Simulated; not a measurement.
# How long does CCSD(T) take for BSi2F?

BSi2F (SMILES FB1[Si]#[Si]1) has 4 atoms, and is taken here as neutral and with spin multiplicity 3, which need not be its ground state. A run at the CCSD(T)/def2-TZVPP level (146 basis functions) finished in 85 s, on 1 thread of an Intel Xeon Platinum 8259CL (Cascade Lake). Every run below took under five minutes.

Neighbour distances: Si–Si 2.25 Å, B–Si 1.98 Å, B–F 1.31 Å. Single points, computed with an electronic-structure code. Settings: unrestricted. Each one ran with 1 thread of an Intel Xeon Platinum 8259CL (Cascade Lake).

| Method | Basis | Energy (hartree) | Correlation energy (hartree) | Dipole (D) | Wall time | Notes |
| --- | --- | --- | --- | --- | --- | --- |
| PBE0 | def2-TZVPD (163 functions) | −703.31661 | – | 0.64 | 14 s | also forces |
| CCSD(T) | def2-TZVPP (146 functions) | −702.57040 | −0.58024 | – | 85 s | 12 frozen orbitals |

No cost ratio is given, since the runs differ in settings.

The CCSD(T)/def2-TZVPP run was launched with `dft run input.yaml --threads 1 --pin off --max-ram 2610MiB --events-out events.jsonl --progress --plain --runs-dir runs`.

Each time is the wall time of a single run on a shared host, where other jobs can slow it. The program was a development build of December 2026, and later builds may differ in speed. Unless noted, its times include a search for a lower state from other starts. The results hold for the settings shown, and need not be converged.
